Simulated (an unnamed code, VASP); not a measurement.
# How long does r²SCAN take for BaAg2Te2?

The system is a crystal of composition BaAg2Te2. A relaxation of cell and atoms at the r²SCAN+rVV10 level (5 atoms, 8×8×8 k mesh) took 4.3 h in VASP, with 1 MPI rank on an AMD EPYC (Zen 5).

Starting cell: 5 atoms, space group I4/mmm, edges of 7.964 Å, angles of 148.3°, 148.3° and 45.4°, 27.79 Å³ per atom. Relaxation of cell and atoms, computed with VASP 6.6.1. Settings: plane waves to 550 eV with PAW (Ag, Ba_sv, Te); an 8×8×8 k mesh; no spin polarisation. r²SCAN+rVV10 took 4.3 h with 1 MPI rank on an AMD EPYC (Zen 5). Result: relaxed volume 29.09 Å³/atom, gap 1.11 eV.

The time of r²SCAN+rVV10 includes a first relaxation with PBE, which took 36 min.

Starting cell: 10 atoms, space group P1, edges of 7.944, 7.951 and 15.979 Å, angles of 147.8°, 148.7° and 45.7°, 27.83 Å³ per atom. Relaxation of cell and atoms, computed with the unnamed code. Settings: plane waves to 420 eV with PAW; a 4×4×4 k mesh; no spin polarisation; PBEsol. Result: relaxed volume 27.80 Å³/atom, gap 0.63 eV.

Each step of the r²SCAN+rVV10 run was launched with `mpirun -np 1 vasp_std > vasp.out`.

Times are wall-clock times, each measured once on a shared host, where other jobs can slow it. Gaps are read on the k mesh, which can miss the band edges. Results belong to these settings; their convergence is not shown here.
